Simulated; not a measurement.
# Si27C26Te: results and run times by method

The system is a supercell of composition Si27C26Te with a charge of +1 per cell. A run at the HSE06 level (54 atoms, 1×1×1 shifted k mesh) took 59 s, on 8 threads of an Intel Xeon 6975P-C (Granite Rapids), building on an earlier run. Every run below took under five minutes.

Cell: 54 atoms, edges of 9.291 Å, angles of 60°, 10.50 Å³ per atom. Single points with forces, computed with an electronic-structure code. Settings: spin-polarised; total moment held. Hardware for each run: 8 threads of an Intel Xeon 6975P-C (Granite Rapids).
- r²SCAN (plane waves to 500 eV with PAW (an earlier set); 2×2×2 shifted mesh): 30 s; no gap, largest force 0.255 eV/Å, net moment 1.00 μB
- HSE06 (plane waves to 420 eV with PAW (an earlier set); 1×1×1 shifted mesh; started from an earlier run; also populations, field gradients and analysis of states): 59 s; largest force 0.566 eV/Å

No ratio is drawn from the two times, since the runs differ in settings. At one k point in this cell, the results of HSE06 may be off.

The HSE06 run was launched with `dft run input.yaml --threads 8 --pin off --max-ram 18841MiB --backend cpu --events-out ev --progress --plain --runs-dir out`.

Times are wall-clock times, each measured once on a host shared with other jobs, which makes it rough. The program was a development build of December 2026, and later builds may differ in speed. With spin, its times can include a search for a lower state. The 1×1×1 mesh is coarse, and a denser one would cost more. Results belong to these settings; their convergence is not shown here.
